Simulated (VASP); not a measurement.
# The cost of calculations on RuSe3

The system is a crystal of composition RuSe3. A relaxation of cell and atoms at the r²SCAN level (4 atoms, 4×4×4 k mesh) took 5.8 min in VASP, with 1 MPI rank on an Intel Xeon. Every run below took under ten minutes.

Starting cell: 4 atoms, space group Pm-3m, edges of 4.469 Å, angles of 90°, 22.32 Å³ per atom. Relaxations of cell and atoms, computed with VASP 6.6.1. Further output: populations. Settings: a 4×4×4 k mesh; spin-polarised.

| Method | Basis | Relaxed volume (Å³/atom) | Gap (eV) | Net moment (μB) | Wall time | Hardware |
| --- | --- | --- | --- | --- | --- | --- |
| PBE | PAW (Ru_pv, Se), 500 eV | 18.11 | none | 0.00 | 89 s | 1 MPI rank, AMD EPYC (Zen 5) |
| r²SCAN | PAW (Ru_pv, Se), 600 eV | 18.59 | none | 1.76 | 5.8 min | 1 MPI rank, Intel Xeon |

No cost ratio is given, since the runs differ in hardware and settings. The time of r²SCAN includes a first step with PBE, which took 27 s.

Each step of the r²SCAN run was launched with `mpirun -np 1 vasp_std > vasp.out`.

Times are wall-clock times, each measured once on a host shared with other jobs, which makes it rough. The results hold for the settings shown, and need not be converged.
